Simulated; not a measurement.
# The cost of calculations on NiZn16Si15P32

The system is a supercell of composition NiZn16Si15P32 with a charge of −1 per cell. A run at the HSE06 level (64 atoms, 1×1×1 shifted k mesh) took 44 s, on one NVIDIA GB200 GPU and 8 threads of an Arm Neoverse V2. Every run below took under a minute.

Cell: 64 atoms, edges of 10.705, 10.705 and 10.445 Å, angles of 90°, 18.70 Å³ per atom. Single point with forces, populations and analysis of states, computed with an electronic-structure code. Settings: plane waves to 420 eV with PAW; a 1×1×1 shifted k mesh; spin-polarised; symmetry off; total moment held. HSE06 took 44 s on one NVIDIA GB200 GPU and 8 threads of an Arm Neoverse V2. Result: largest force 0.705 eV/Å.

At one k point in this cell, the results of HSE06 may be off. The forces show that the atoms are well away from equilibrium.

Starting cell: 64 atoms, edges of 10.705, 10.705 and 10.445 Å, angles of 90°, 18.70 Å³ per atom. Its atoms' positions may differ from those above. Relaxation of the atoms, computed with an electronic-structure code. Further output: populations. Settings: plane waves to 420 eV with PAW; a 1×1×1 shifted k mesh; spin-polarised; symmetry off. PBEsol took 12 s on one NVIDIA GB300 GPU and 8 threads of an Arm Neoverse V2. Result: gap 0.11 eV, net moment 2.99 μB.

The HSE06 run was launched with `dft run in.yaml --threads 8 --pin off --max-ram 118750MiB --runs-dir r --events-out ev --progress --plain --backend cuda --devices 0, --max-vram 170GiB`.

Times are wall-clock times, each measured once on a host shared with other jobs, which makes it rough. Other jobs may have used the GPU too. The program was a development build of December 2026, and later builds may differ in speed. With spin, its times can include a search for a lower state. Gaps lie between the cell's highest filled and lowest empty level on the k mesh. Results belong to these settings; their convergence is not shown here.
